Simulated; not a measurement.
# C4H10: results and run times by method

C4H10 (SMILES CC(C)C) has 14 atoms, and is taken here as neutral and with spin multiplicity 3, which need not be its ground state. A run at the CCSD(T)/cc-pVDZ level (106 basis functions) needed 4.2 min, on 1 thread of an Arm Neoverse V2. Every run below took under five minutes.

Neighbour distances: C–C 1.52 Å, C–H 1.09 to 1.10 Å. Single points, run with an electronic-structure code. Settings: cc-pVDZ (106 functions); unrestricted. Hardware for each run: 1 thread of an Arm Neoverse V2.

| Method | Energy (hartree) | Correlation energy (hartree) | Wall time | Notes |
| --- | --- | --- | --- | --- |
| PBE | −157.90007 | – | 27 s |  |
| revPBE | −158.08264 | – | 29 s |  |
| r²SCAN | −158.02383 | – | 44 s |  |
| HF | −156.95472 | – | 14 s |  |
| B3LYP | −158.12604 | – | 54 s |  |
| BHLYP | −157.99488 | – | 41 s |  |
| PBE0 | −157.92133 | – | 43 s |  |
| B2PLYP | −157.90838 | – | 36 s | 4 frozen orbitals |
| MP2 | −157.53509 | −0.58036 | 16 s | 4 frozen orbitals |
| CCSD(T) | −157.62268 | −0.66795 | 4.2 min | 4 frozen orbitals |

No ratio to PBE is drawn for the higher levels, because of different settings or searches for a lower state. MP2 gives 87 % of the correlation energy of CCSD(T).

The CCSD(T) run was launched with `dft run input.yaml --threads 1 --pin off --max-ram 3480MiB --events-out events.jsonl --progress --plain --runs-dir runs`.

Each time is the wall time of a single run on a shared host, where other jobs can slow it. The times of the program are those of a development build of December 2026. Unless noted, its times include a search for a lower state from other starts. Results belong to these settings; their convergence is not shown here.
